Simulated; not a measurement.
# The cost of calculations on GaAlH2S

GaAlH2S (SMILES [AlH2][S][Ga]) has 5 atoms, and is taken here as neutral and with spin multiplicity 3, which need not be its ground state. A run at the PBE0/def2-TZVPD level (161 basis functions) needed 26 s, on 2 threads of an Arm Neoverse V1. Every run below took under a minute.

Neighbour distances: Ga–S 2.34 Å, Al–S 2.15 Å, Al–H 1.58 to 1.60 Å. Single point, run with an electronic-structure code. Settings: def2-TZVPD (161 functions); unrestricted. PBE0 took 26 s on 2 threads of an Arm Neoverse V1. Result: energy −2566.14886 hartree.

Another geometry was used too. Neighbour distances: Ga–S 2.30 Å, Al–S 2.15 Å, Al–H 1.54 Å. Single point, computed with an electronic-structure code. Settings: def2-SVP (78 functions); unrestricted; no search from other starts. r²SCAN-D4 took 3.3 s on 2 threads of an Arm Neoverse V1. Result: energy −2566.09849 hartree.

The PBE0/def2-TZVPD run was launched with `dft run input.yaml --threads 2 --pin off --max-ram 4350MiB --events-out events.jsonl --progress --plain --runs-dir runs`.

Each time is the wall time of a single run on a shared host, where other jobs can slow it. The times of the program are those of a development build of December 2026. Unless noted, its times include a search for a lower state from other starts. Results belong to these settings; their convergence is not shown here.
